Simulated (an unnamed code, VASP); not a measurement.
# Tm: results and run times by method

The system is a crystal of composition Tm. A run at the HSE06 level (2 atoms, 5×5×3 k mesh) took 3.6 h in VASP, with 1 MPI rank on an Intel Xeon (Emerald Rapids).

Cell: 2 atoms, space group P6_3/mmc, edges of 3.538, 3.538 and 5.555 Å, angles of 90°, 90° and 120°, 30.10 Å³ per atom. Single points with forces and stress, computed with VASP 6.6.1.

| Method | Basis | k mesh | Gap (eV) | Pressure (GPa) | Net moment (μB) | Wall time | Hardware | Notes |
| --- | --- | --- | --- | --- | --- | --- | --- | --- |
| PBE | PAW (Tm), 520 eV | 9×9×5 | none | 3.4 | 2.16 | 8.8 min | 1 MPI rank, Intel Xeon Platinum 8488C (Sapphire Rapids) | spin-polarised; also populations |
| r²SCAN | PAW (Tm), 800 eV | 9×9×5 | none | 3.0 | – | 16 min | 1 MPI rank, AMD EPYC (Zen 5) | no spin polarisation |
| HSE06 | PAW (Tm), 520 eV | 5×5×3 | none | 2.5 | 0.00 | 3.6 h | 1 MPI rank, Intel Xeon (Emerald Rapids) | spin-polarised; also populations |

No ratio to PBE is drawn for r²SCAN or HSE06, since the runs differ in hardware and settings. The times of r²SCAN and HSE06 include a first step with PBE, which took 4.5 min and 92 s.

The cell is the same as above. Single points with forces and stress, computed with the unnamed code. Settings: no spin polarisation.

| Method | Basis | k mesh | Gap (eV) | Pressure (GPa) | Hardware | Notes |
| --- | --- | --- | --- | --- | --- | --- |
| PBE | PAW, 420 eV | 9×9×5 | none | 3.3 | 2 threads, Arm Neoverse V1 |  |
| r²SCAN | PAW, 500 eV | 9×9×5 | none | 3.2 | 2 threads, Intel Xeon at 2.5 GHz (Skylake/Cascade Lake) | also fields on a grid |
| HSE06 | PAW, 420 eV | 5×5×3 | none | 6.7 | 4 threads, Intel Xeon at 2.5 GHz (Skylake/Cascade Lake) |  |

No ratio to PBE is drawn for r²SCAN or HSE06, since the runs differ in hardware and settings.

Each step of the HSE06 (VASP) run was launched with `mpirun -np 1 vasp_std > vasp.out`.

Times are wall-clock times, each measured once on a host shared with other jobs, which makes it rough. Some runs may not have reached the lowest state. Results belong to these settings; their convergence is not shown here.
